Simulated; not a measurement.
# How long does CCSD(T) take for C2H7SZn?

C2H7SZn (SMILES C[S+](C)[ZnH]) has 11 atoms, and is taken here with a charge of +1 and with spin multiplicity 1. A run at the CCSD(T)/def2-SVP level (112 basis functions) needed 16 s, on 2 threads of an Intel Xeon at 2.7 GHz. Every run below took under a minute.

Neighbour distances: Zn–S 2.33 Å, C–S 1.81 Å, Zn–H 1.52 Å, C–H 1.10 Å. Single points, run with an electronic-structure code. Each run used 2 threads of an Intel Xeon at 2.7 GHz.
- PBE0 (def2-TZVPD, 234 functions; also forces): 11 s; energy −2257.31700 hartree, HOMO–LUMO gap 7.26 eV
- MP2 (def2-TZVPP, 266 functions; 12 frozen orbitals): 9.3 s; energy −2256.32193 hartree, correlation energy −1.36107 hartree
- CCSD(T) (def2-SVP, 112 functions; 12 frozen orbitals): 16 s; energy −2255.32636 hartree, correlation energy −0.83952 hartree

No ratio to PBE0/def2-TZVPD is drawn for MP2/def2-TZVPP or CCSD(T)/def2-SVP, since the runs differ in settings.

Another geometry was used too. Neighbour distances: Zn–S 2.44 Å, C–S 1.82 Å, Zn–H 1.49 Å, C–H 1.09 Å. Single point, run with an electronic-structure code. Settings: def2-SVP (112 functions); no search from other starts. r²SCAN-D4 took 2.6 s on 2 threads of an Intel Xeon at 2.7 GHz. Result: energy −2257.21946 hartree.

The CCSD(T)/def2-SVP run was launched with `dft run input.yaml --threads 2 --pin off --max-ram 4350MiB --events-out events.jsonl --progress --plain --runs-dir runs`.

Times are wall-clock times, each measured once on a host shared with other jobs, which makes it rough. The program was a development build of December 2026, and later builds may differ in speed. Unless noted, its times include a search for a lower state from other starts. Results belong to these settings; their convergence is not shown here.
